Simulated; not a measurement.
# TaF3 at 2 levels of theory: results, times and hardware

The system is a crystal of composition TaF3. A relaxation of cell and atoms at the r²SCAN level (4 atoms, 6×6×6 k mesh) finished in 27 s, on 1 thread of an Intel Xeon Platinum 8488C (Sapphire Rapids). Every run below took under a minute.

Starting cell: 4 atoms, space group I4/mmm, edges of 3.363, 3.363 and 4.625 Å, angles of 68.7°, 68.7° and 90°, 11.22 Å³ per atom. Relaxation of cell and atoms, run with an electronic-structure code. Settings: plane waves to 500 eV with PAW; a 6×6×6 k mesh; no spin polarisation. r²SCAN took 27 s on 1 thread of an Intel Xeon Platinum 8488C (Sapphire Rapids). Result: relaxed volume 9.48 Å³/atom, no gap.

Starting cell: 4 atoms, space group I4/mmm, edges of 4.976 Å, angles of 135.6°, 135.6° and 64.7°, 14.89 Å³ per atom. Relaxation of cell and atoms, computed with an electronic-structure code. Further output: populations. Settings: plane waves to 420 eV with PAW; a 6×6×6 k mesh; spin-polarised. PBE took 52 s on 1 thread of an Arm Neoverse V2. Result: relaxed volume 9.92 Å³/atom, no gap, net moment 1.11 μB.

The r²SCAN run was launched with `dft run input.yaml --threads 1 --pin off --max-ram 2560MiB --backend cpu --events-out ev --progress --plain --runs-dir out`.

Times are wall-clock times, each measured once on a host shared with other jobs, which makes it rough. The program was a development build of December 2026, and later builds may differ in speed. The results hold for the settings shown, and need not be converged.
